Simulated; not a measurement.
# How long does r²SCAN take for C7H4N2O?

C7H4N2O (SMILES N#Cc1ccncc1C=O) has 14 atoms, and is taken here as neutral and with spin multiplicity 1. A run at the r²SCAN-D4/def2-SVP level (160 basis functions) finished in 5.1 s, on 2 threads of an Arm Neoverse V1.

Neighbour distances: C–O 1.20 Å, C–N 1.15 to 1.32 Å, C–C 1.39 to 1.47 Å, C–H 1.08 to 1.11 Å. Single points, computed with an electronic-structure code. Hardware for each run: 2 threads of an Arm Neoverse V1.

| Method | Basis | Energy (hartree) | HOMO–LUMO gap (eV) | Wall time | Notes |
| --- | --- | --- | --- | --- | --- |
| r²SCAN-D4 | def2-SVP (160 functions) | −453.25434 | 2.86 | 5.1 s | no search from other starts |
| HF | STO-3G (54 functions) | −445.40725 | – | 0.48 s |  |

No ratio is drawn from the two times, since the runs differ in settings.

The r²SCAN-D4/def2-SVP run was launched with `dft run input.yaml --threads 2 --pin off --max-ram 5220MiB --events-out events.jsonl --progress --plain --runs-dir runs`.

Times are wall-clock times, each measured once on a shared host, where other jobs can slow it. The program was a development build of December 2026, and later builds may differ in speed. Unless noted, its times include a search for a lower state from other starts. The results hold for the settings shown, and need not be converged.
